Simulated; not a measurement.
# The cost of calculations on GaCl2

GaCl2 has 3 atoms, and is taken here with a charge of +1 and with spin multiplicity 3, which need not be its ground state. A run at the CCSD(T)/cc-pVDZ level (63 basis functions) finished in 37 s, on 1 thread of an Arm Neoverse V2. Every run below took under a minute.

Neighbour distances: Ga–Cl 2.16 Å. Single points, run with an electronic-structure code. Each run used 1 thread of an Arm Neoverse V2.

| Method | Basis | Energy (hartree) | Correlation energy (hartree) | Wall time | Notes |
| --- | --- | --- | --- | --- | --- |
| LDA | cc-pVDZ (63 functions) | −2838.89111 | – | 5.5 s | unrestricted |
| PBE | cc-pVDZ (63 functions) | −2844.23778 | – | 11 s | unrestricted |
| r²SCAN | cc-pVDZ (63 functions) | −2844.82570 | – | 43 s | unrestricted |
| HF | cc-pVDZ (63 functions) | −2841.92530 | – | 8.0 s | unrestricted |
| B3LYP | cc-pVDZ (63 functions) | −2844.97287 | – | 11 s | unrestricted |
| PBE0 | cc-pVDZ (63 functions) | −2844.33793 | – | 6.5 s | unrestricted |
| ωB97M-V | cc-pVDZ (63 functions) | −2844.73372 | – | 28 s | unrestricted |
| B2PLYP | cc-pVDZ (63 functions) | −2844.18644 | – | 16 s | 24 frozen orbitals; unrestricted |
| MP2 | cc-pVDZ (63 functions) | −2859.74147 | −0.29374 | 14 s | 19 frozen orbitals; unrestricted; scalar-relativistic; also forces |
| RPA@PBE | cc-pVDZ (63 functions) | −2842.40255 | −0.54464 | 23 s | 24 frozen orbitals; unrestricted |
| MRCISD+Q(4,6) | STO-3G (36 functions) | −2810.01205 | – | 2.9 s | frozen core; restricted open-shell; no search from other starts |
| CCSD(T) | cc-pVDZ (63 functions) | −2842.24560 | −0.32030 | 37 s | 24 frozen orbitals; unrestricted |

No ratio to PBE/cc-pVDZ is drawn for the higher levels, because of different settings or searches for a lower state. The T1 diagnostic reaches 0.050, so coupled cluster is less dependable here than usual.

The CCSD(T)/cc-pVDZ run was launched with `dft run in.yaml --threads 1 --pin off --events-out ev --progress --plain --max-ram 2393MiB`.

Each time is the wall time of a single run on a host shared with other jobs, which makes it rough. The program was a development build of December 2026, and later builds may differ in speed. Unless noted, its times include a search for a lower state from other starts. Results belong to these settings; their convergence is not shown here.
